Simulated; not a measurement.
# What PBE and CCSD(T) cost for C3H6N

C3H6N has 10 atoms, and is taken here with a charge of +1 and with spin multiplicity 1. A run at the CCSD(T)/def2-TZVPP level (208 basis functions) needed 88 s, on 2 threads of an Arm Neoverse V1. Every run below took under five minutes.

Neighbour distances: C–N 1.25 Å, C–C 1.28 to 1.50 Å, N–H 1.02 Å, C–H 1.09 Å. Single points, run with an electronic-structure code. Settings: def2-TZVPP (208 functions). Each one ran with 2 threads of an Arm Neoverse V1.
- PBE-D4: 2.3 s; energy −172.21818 hartree
- r²SCAN-D4: 4.7 s; energy −172.33420 hartree
- B3LYP-D4: 3.0 s; energy −172.45300 hartree
- PBE0-D4: 3.0 s; energy −172.23200 hartree, HOMO–LUMO gap 6.92 eV
- ωB97M-V: 9.0 s; energy −172.35510 hartree
- CCSD(T) (4 frozen orbitals): 88 s; energy −172.06534 hartree, correlation energy −0.73418 hartree

At the same numerical settings on the same kind of machine, r²SCAN-D4 took about 2.1 times as long as PBE-D4, ωB97M-V about 4.0 times and CCSD(T) about 39 times.

The CCSD(T) run was launched with `dft run in.yaml --threads 2 --pin off --events-out ev --progress --plain --max-ram 4352MiB`.

Each time is the wall time of a single run on a shared host, where other jobs can slow it. The program was a development build of December 2026, and later builds may differ in speed. Unless noted, its times include a search for a lower state from other starts. Results belong to these settings; their convergence is not shown here.
